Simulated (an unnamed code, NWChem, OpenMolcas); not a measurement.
# The cost of calculations on C2H3F2

C2H3F2 (SMILES [CH2]C(F)F) has 7 atoms, and is taken here as neutral and with spin multiplicity 2. A run at the CCSD(T)/def2-QZVPP level (318 basis functions) finished in 22 s in the unnamed code, on one NVIDIA H100 GPU and 2 threads of an AMD EPYC 7R13 (Zen 3).

Neighbour distances: C–F 1.36 Å, C–C 1.47 Å, C–H 1.08 to 1.10 Å. Single points, computed with the unnamed code. Settings: unrestricted.

| Method | Basis | Energy (hartree) | Correlation energy (hartree) | Dipole (D) | Wall time | Hardware | Notes |
| --- | --- | --- | --- | --- | --- | --- | --- |
| BLYP-D4 | def2-TZVPP (166 functions) | −277.71073 | – | – | 1.6 s | 2 threads, AMD EPYC 7R13 (Zen 3) |  |
| revPBE-D4 | def2-TZVPP (166 functions) | −277.67601 | – | – | 1.7 s | 2 threads, AMD EPYC 7R13 (Zen 3) |  |
| B97M-V | def2-TZVPP (166 functions) | −277.68240 | – | – | 7.5 s | 2 threads, AMD EPYC 7R13 (Zen 3) |  |
| r²SCAN-D4 | def2-TZVPP (166 functions) | −277.63100 | – | 2.15 | 3.7 s | 2 threads, AMD EPYC 7R13 (Zen 3) | also forces |
| HSE06-D4 | def2-TZVPP (166 functions) | −277.46115 | – | – | 3.1 s | 2 threads, AMD EPYC 7R13 (Zen 3) |  |
| PBE0-D4 | def2-TZVPP (166 functions) | −277.47393 | – | – | 2.5 s | 2 threads, AMD EPYC 7R13 (Zen 3) |  |
| r²SCAN0-D4 | def2-TZVPP (166 functions) | −277.59733 | – | – | 4.4 s | 2 threads, AMD EPYC 7R13 (Zen 3) |  |
| B2PLYP | def2-TZVPP (166 functions) | −277.57723 | – | – | 6.0 s | 2 threads, AMD EPYC 7R13 (Zen 3) | 4 frozen orbitals |
| RPA@PBE | def2-TZVPP (166 functions) | −277.64556 | −1.26095 | – | 3.6 s | 2 threads, AMD EPYC 7R13 (Zen 3) | 4 frozen orbitals |
| CCSD(T) | def2-TZVPP (166 functions) | −277.28341 | −0.85129 | – | 4.5 s | 1 × NVIDIA H100 + 2 threads, AMD EPYC 7R13 (Zen 3) | 4 frozen orbitals |
| CCSD(T) | def2-QZVPP (318 functions) | −277.36166 | −0.91740 | – | 22 s | 1 × NVIDIA H100 + 2 threads, AMD EPYC 7R13 (Zen 3) | 4 frozen orbitals |

No ratio to BLYP-D4/def2-TZVPP is drawn for the higher levels, because of different hardware or settings or searches for a lower state.

Neighbour distances: C–F 1.36 Å, C–C 1.47 Å, C–H 1.08 to 1.10 Å. Single points, run with NWChem 7.3.0. Settings: unrestricted.

| Method | Basis | Energy (hartree) | Correlation energy (hartree) | Dipole (D) | Hardware | Notes |
| --- | --- | --- | --- | --- | --- | --- |
| PBE | def2-SVPD (110 functions) | −277.15175 | – | 2.20 | 1 thread, Intel Xeon Platinum 8488C (Sapphire Rapids) | also forces |
| TPSS | STO-6G (23 functions) | −276.43111 | – | 1.06 | 1 thread, Intel Xeon 6975P-C (Granite Rapids) |  |
| HF | def2-SVPD (110 functions) | −276.10947 | – | 2.55 | 1 thread, Intel Xeon Platinum 8488C (Sapphire Rapids) | also forces |
| B3LYP | def2-SVPD (110 functions) | −277.44486 | – | 2.33 | 1 thread, Intel Xeon Platinum 8488C (Sapphire Rapids) | also forces |
| MP2 | def2-SVPD (110 functions) | −276.75397 | −0.64450 | – | 1 thread, Intel Xeon Platinum 8488C (Sapphire Rapids) | 4 frozen orbitals; also forces |

At the same numerical settings on the same kind of machine, B3LYP/def2-SVPD took about as long as PBE/def2-SVPD. No ratio to PBE/def2-SVPD is drawn for TPSS/STO-6G or MP2/def2-SVPD, since the runs differ in hardware or settings.

The geometry is the same as just above. Single points, run with OpenMolcas 26.06. Settings: def2-SVPD (110 functions); unrestricted. Each one ran with 1 thread of an Arm Neoverse V2.

| Method | Energy (hartree) | Dipole (D) | Notes |
| --- | --- | --- | --- |
| PBE | −277.15175 | 2.20 | also forces |
| r²SCAN | −277.31138 | 2.25 |  |
| HF | −276.10947 | 2.55 | also forces |
| B3LYP | −277.44486 | 2.33 | also forces |

The CCSD(T)/def2-QZVPP run was launched with `dft run in.yaml --threads 2 --pin off --events-out ev --progress --plain --max-ram 22528MiB --backend cuda --devices 0, --max-vram 18GiB`.

Each time is the wall time of a single run on a shared host, where other jobs can slow it. Other jobs may have used the GPU too. The unnamed code was a development build of December 2026, and later builds may differ in speed. Unless noted, its times include a search for a lower state from other starts. The results hold for the settings shown, and need not be converged.
